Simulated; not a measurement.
C2HGeSn: results and run times by method

C2HGeSn (SMILES [CH]1=[C]2[Ge]=[Sn]12) has 5 atoms, and is taken here as neutral and with spin multiplicity 2. A run at the CCSD(T)/def2-SVP level (91 basis functions) needed 35 s, on 2 threads of an Arm Neoverse V2. Every run below took under a minute.

Neighbour distances include: Sn–Ge 2.75 Å, Sn–C 2.36 to 2.41 Å, Ge–C 1.95 Å, C–C 1.29 Å. Single points, computed with an electronic-structure code. Settings: unrestricted; core potential. Hardware for each run: 2 threads of an Arm Neoverse V2.

Method   Basis                       Energy (hartree)  Correlation energy (hartree)  Dipole (D)  Wall time  Notes
PBE0     def2-TZVPD (193 functions)  −2367.72617       –                             2.11        17 s       also forces
MP2      def2-TZVPP (174 functions)  −2365.81603       −0.82633                      –           23 s       15 frozen orbitals
CCSD(T)  def2-SVP (91 functions)     −2365.22040       −0.59085                      –           35 s       15 frozen orbitals

No ratio to PBE0/def2-TZVPD is drawn for MP2/def2-TZVPP or CCSD(T)/def2-SVP, since the runs differ in settings. ⟨S²⟩ of the unrestricted determinant reaches 0.93, against 0.75 for a pure spin state.

Another geometry was used too. Neighbour distances include: Sn–Ge 2.62 Å, Sn–C 2.40 to 2.52 Å, Ge–C 1.95 Å, C–C 1.25 Å. Single point, computed with an electronic-structure code. Settings: def2-SVP (91 functions); unrestricted; no search from other starts; core potential. r²SCAN-D4 took 1.8 s on 2 threads of an Intel Xeon 6975P-C (Granite Rapids). Result: energy −2367.75115 hartree.

The CCSD(T)/def2-SVP run was launched with:
    dft run input.yaml --threads 2 --pin off --max-ram 4350MiB --events-out events.jsonl --progress --plain --runs-dir runs

Times are wall-clock times, each measured once on a host shared with other jobs, which makes it rough. The program was a development build of December 2026, and later builds may differ in speed. Unless noted, its times include a search for a lower state from other starts. The results hold for the settings shown, and need not be converged.
